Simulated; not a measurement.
Timings for CHFINaSi: HF and r²SCAN

CHFINaSi has 6 atoms, and is taken here as neutral and with spin multiplicity 1. A run at the r²SCAN-D4/def2-SVP level (92 basis functions) finished in 3.6 s, on 1 thread of an Arm Neoverse V1. Every run below took under ten seconds.

Neighbour distances include: Na–I 3.18 Å, C–I 2.15 Å, Na–Si 2.68 Å, Si–F 1.64 Å. Single points, computed with an electronic-structure code. Each run used 1 thread of an Arm Neoverse V1.

Method     Basis                    Energy (hartree)  Wall time  Notes
r²SCAN-D4  def2-SVP (92 functions)  −887.79828        3.6 s      no search from other starts; core potential
HF         STO-3G (56 functions)    −7432.11909       0.79 s

No ratio is drawn from the two times, since the runs differ in settings.

The r²SCAN-D4/def2-SVP run was launched with:
    dft run input.yaml --threads 1 --pin off --max-ram 2610MiB --events-out events.jsonl --progress --plain --runs-dir runs

Each time is the wall time of a single run on a shared host, where other jobs can slow it. The program was a development build of December 2026, and later builds may differ in speed. Unless noted, its times include a search for a lower state from other starts. The results hold for the settings shown, and need not be converged.
